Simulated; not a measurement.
# What PBE and r²SCAN cost for Cd2Se5

The system is a crystal of composition Cd2Se5. A run at the r²SCAN level (7 atoms, 12×12×12 k mesh) needed 71 s, on 1 thread of an AMD EPYC 9R45 (Zen 5). Every run below took under five minutes.

Cell: 7 atoms, space group R-3m, edges of 12.771 Å, angles of 18.8°, 26.99 Å³ per atom. Single points with forces and stress, computed with an electronic-structure code. Settings: a 12×12×12 k mesh; no spin polarisation. Hardware for each run: 1 thread of an AMD EPYC 9R45 (Zen 5).

| Method | Basis | Gap (eV) | Pressure (GPa) | Largest force (eV/Å) | Wall time | Notes |
| --- | --- | --- | --- | --- | --- | --- |
| PBE | PAW, 420 eV | none | 0.0 | 0.003 | 2.5 min | also bands on a path, DOS, Bader charges, populations and fields on a grid |
| r²SCAN | PAW, 500 eV | none | −1.3 | 0.139 | 71 s |  |

No ratio is drawn from the two times, since the runs differ in settings.

The r²SCAN run was launched with `dft run input.yaml --threads 1 --pin off --max-ram 2560MiB --backend cpu --events-out ev --progress --plain --runs-dir out`.

Times are wall-clock times, each measured once on a shared host, where other jobs can slow it. The times of the program are those of a development build of December 2026. The results hold for the settings shown, and need not be converged.
